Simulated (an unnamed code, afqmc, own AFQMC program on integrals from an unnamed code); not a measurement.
BNH2: results and run times by method

BNH2 has 4 atoms, and is taken here as neutral and with spin multiplicity 1. A run at the CCSDT(Q)/cc-pVTZ level (88 basis functions) needed 13 s in the unnamed code, on one NVIDIA H100 GPU and 2 threads of an AMD EPYC 7R13 (Zen 3).

Neighbour distances: B–N 1.37 Å, N–H 1.01 Å. Single points, run with the unnamed code.

Method    Basis                       Energy (hartree)  Correlation energy (hartree)  Wall time  Hardware                                            Notes
PBE       cc-pVTZ (88 functions)      −80.65322         –                             1.5 s      1 thread, AMD EPYC 7R13 (Zen 3)                     unrestricted
r²SCAN    cc-pVTZ (88 functions)      −80.71305         –                             8.0 s      1 thread, AMD EPYC 7R13 (Zen 3)                     unrestricted
HF        cc-pVTZ (88 functions)      −80.27636         –                             1.4 s      1 thread, AMD EPYC 7R13 (Zen 3)                     unrestricted
B3LYP     cc-pVTZ (88 functions)      −80.77490         –                             1.7 s      1 thread, AMD EPYC 7R13 (Zen 3)                     unrestricted
PBE0      cc-pVTZ (88 functions)      −80.66192         –                             2.5 s      1 thread, AMD EPYC 7R13 (Zen 3)                     unrestricted
ωB97M-V   cc-pVTZ (88 functions)      −80.73679         –                             3.2 s      1 thread, AMD EPYC 7R13 (Zen 3)                     unrestricted
B2PLYP    cc-pVTZ (88 functions)      −80.69881         –                             2.9 s      1 thread, AMD EPYC 7R13 (Zen 3)                     2 frozen orbitals; unrestricted
RPA@PBE   cc-pVTZ (88 functions)      −80.74953         −0.49091                      2.4 s      1 thread, AMD EPYC 7R13 (Zen 3)                     2 frozen orbitals; unrestricted
CCSD(T)   cc-pVTZ (88 functions)      −80.59591         −0.32132                      1.4 s      1 thread, AMD EPYC 7R13 (Zen 3)                     2 frozen orbitals
CCSD(T)   def2-QZVPP (174 functions)  −80.61940         −0.33797                      2.5 s      1 × NVIDIA H100 + 1 thread, AMD EPYC 7R13 (Zen 3)   2 frozen orbitals
CCSDT(Q)  cc-pVTZ (88 functions)      −80.59704         −0.32246                      13 s       1 × NVIDIA H100 + 2 threads, AMD EPYC 7R13 (Zen 3)  2 frozen orbitals
CCSDTQ    6-31G (22 functions)        −80.38711         −0.17734                      9.0 s      1 thread, AMD EPYC 7R13 (Zen 3)                     2 frozen orbitals
full CI   6-31G (22 functions)        −80.38713         –                             29 s       1 × NVIDIA H100 + 2 threads, AMD EPYC 7R13 (Zen 3)  2 frozen orbitals

No ratio to PBE/cc-pVTZ is drawn for the higher levels, because of different hardware or settings or searches for a lower state. ⟨S²⟩ of the unrestricted determinant reaches 0.26, against 0.00 for a pure spin state. CCSDT(Q)/cc-pVTZ lies 1.13 millihartree below CCSD(T)/cc-pVTZ.

The geometry is the same as above. Single point, run with afqmc (an in-house AFQMC program). Settings: cc-pVDZ (38 functions); unrestricted; 10 correlated electrons; integrals made beforehand. AFQMC/HF (phaseless, with the HF trial state; statistical error 2.17 millihartree) result: energy −80.52397 hartree.

The CCSDT(Q)/cc-pVTZ run was launched with:
    dft run in.yaml --threads 2 --pin off --events-out ev --progress --plain --max-ram 24576MiB --backend cuda --devices 0, --max-vram 18GiB

Each time is the wall time of a single run on a host shared with other jobs, which makes it rough. Other jobs may have used the GPU too. The times of the unnamed code are those of a development build of December 2026. Unless noted, its times include a search for a lower state from other starts. The results hold for the settings shown, and need not be converged.
